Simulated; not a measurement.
Timings for Ca8S8: r²SCAN and HSE06

The system is a slab of composition Ca8S8. A run at the HSE06 level (16 atoms, 4×4×1 k mesh) took 11 s, on one NVIDIA GB200 GPU and 8 threads of an Arm Neoverse V2.

Cell: 16 atoms, edges of 3.983, 3.983 and 32.716 Å, angles of 90°. Single points with forces, populations and analysis of states, run with an electronic-structure code. Settings: a 4×4×1 k mesh; no spin polarisation. Each one ran with one NVIDIA GB200 GPU and 8 threads of an Arm Neoverse V2.

Method  Basis        Gap (eV)  Largest force (eV/Å)  Wall time
r²SCAN  PAW, 500 eV  2.76      0.127                 2.3 s
HSE06   PAW, 420 eV  3.38      0.121                 11 s

No ratio is drawn from the two times, since the runs differ in settings.

The HSE06 run was launched with:
    dft run in.yaml --threads 8 --pin off --max-ram 118750MiB --runs-dir r --events-out ev --progress --plain --backend cuda --devices 0, --max-vram 170GiB

Times are wall-clock times, each measured once on a shared host, where other jobs can slow it. Other jobs may have used the GPU too. The times of the program are those of a development build of December 2026. Gaps lie between the cell's highest filled and lowest empty level on the k mesh. Results belong to these settings; their convergence is not shown here.
